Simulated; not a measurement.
C6H8Sn at 9 levels of theory: results, times and hardware

C6H8Sn has 15 atoms, and is taken here as neutral and with spin multiplicity 1. A run at the CCSD(T)/def2-SVP level (150 basis functions) took 74 s, on 4 threads of an Intel Xeon at 2.5 GHz, building on an earlier run. Every run below took under five minutes.

Neighbour distances: Sn–C 2.15 Å, C–C 1.40 to 1.41 Å, Sn–H 1.71 to 1.72 Å, C–H 1.09 to 1.10 Å. Single points, computed with an electronic-structure code. Settings: no search from other starts; core potential; started from an earlier run. Each run used 4 threads of an Intel Xeon at 2.5 GHz.

Method     Basis                      Energy (hartree)  Correlation energy (hartree)  HOMO–LUMO gap (eV)  Dipole (D)  Wall time  Notes
PBE-D4     def2-TZVP (284 functions)  −447.49854        –                             4.88                0.84        9.5 s      also forces
revPBE-D4  def2-TZVP (284 functions)  −447.82808        –                             4.90                –           7.0 s
r²SCAN-D4  def2-TZVP (284 functions)  −447.74530        –                             5.23                –           12 s
BHLYP-D4   def2-TZVP (284 functions)  −447.60109        –                             8.51                –           12 s
PBE0-D4    def2-TZVP (284 functions)  −447.53363        –                             6.73                –           14 s
B2PLYP     def2-TZVP (284 functions)  −447.37191        –                             –                   –           24 s       10 frozen orbitals
MP2        def2-TZVP (284 functions)  −446.52651        −1.26165                      –                   –           25 s       10 frozen orbitals
RPA@PBE    def2-TZVP (284 functions)  −447.15981        −1.96739                      –                   –           25 s       10 frozen orbitals
CCSD(T)    def2-SVP (150 functions)   −446.00680        −0.99881                      –                   –           74 s       10 frozen orbitals

No ratio to PBE-D4/def2-TZVP is drawn for the higher levels, since the runs differ in settings.

The CCSD(T)/def2-SVP run was launched with:
    dft run in.yaml --threads 4 --pin off --events-out ev --progress --plain --max-ram 4787MiB

Each time is the wall time of a single run on a host shared with other jobs, which makes it rough. The program was a development build of December 2026, and later builds may differ in speed. Results belong to these settings; their convergence is not shown here.
